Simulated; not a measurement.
How long does CCSDT(Q) take for H3Te?

H3Te has 4 atoms, and is taken here with a charge of −1 and with spin multiplicity 3, which need not be its ground state. A run at the CCSDT(Q)/def2-SVPD level (59 basis functions) needed 22 s, on one NVIDIA H100 GPU and 2 threads of an AMD EPYC 7R13 (Zen 3). Every run below took under a minute.

Neighbour distances: Te–H 1.66 to 1.94 Å. Single points, computed with an electronic-structure code. Settings: def2-SVPD (59 functions); unrestricted; core potential.

Method    Energy (hartree)  Correlation energy (hartree)  Wall time  Hardware                                            Notes
PBE       −269.65736        –                             14 s       1 thread, AMD EPYC 7R13 (Zen 3)
r²SCAN    −269.77204        –                             25 s       1 thread, AMD EPYC 7R13 (Zen 3)                     also forces
HF        −268.55849        –                             4.8 s      1 thread, AMD EPYC 7R13 (Zen 3)
B3LYP     −269.76206        –                             12 s       1 thread, AMD EPYC 7R13 (Zen 3)
PBE0      −269.67114        –                             9.5 s      1 thread, AMD EPYC 7R13 (Zen 3)                     also forces
r²SCANh   −269.75915        –                             20 s       1 thread, AMD EPYC 7R13 (Zen 3)
B2PLYP    −269.36336        –                             5.5 s      1 thread, AMD EPYC 7R13 (Zen 3)                     9 frozen orbitals
RPA@PBE   −268.82940        −0.29238                      13 s       1 thread, AMD EPYC 7R13 (Zen 3)                     9 frozen orbitals
CCSDT(Q)  −268.73680        −0.17831                      22 s       1 × NVIDIA H100 + 2 threads, AMD EPYC 7R13 (Zen 3)  9 frozen orbitals

No ratio to PBE is drawn for the higher levels, because of different hardware or settings or searches for a lower state. The highest filled level lies above zero in at least one run, where the extra charge is then held only by the finite basis. The T1 diagnostic reaches 0.078, so coupled cluster is less dependable here than usual. A busy host probably lengthened the run of CCSDT(Q).

The CCSDT(Q) run was launched with:
    dft run in.yaml --threads 2 --pin off --events-out ev --progress --plain --max-ram 24576MiB --backend cuda --devices 0, --max-vram 18GiB

Each time is the wall time of a single run on a host shared with other jobs, which makes it rough. Other jobs may have used the GPU too. The times of the program are those of a development build of December 2026. Unless noted, its times include a search for a lower state from other starts. Results belong to these settings; their convergence is not shown here.
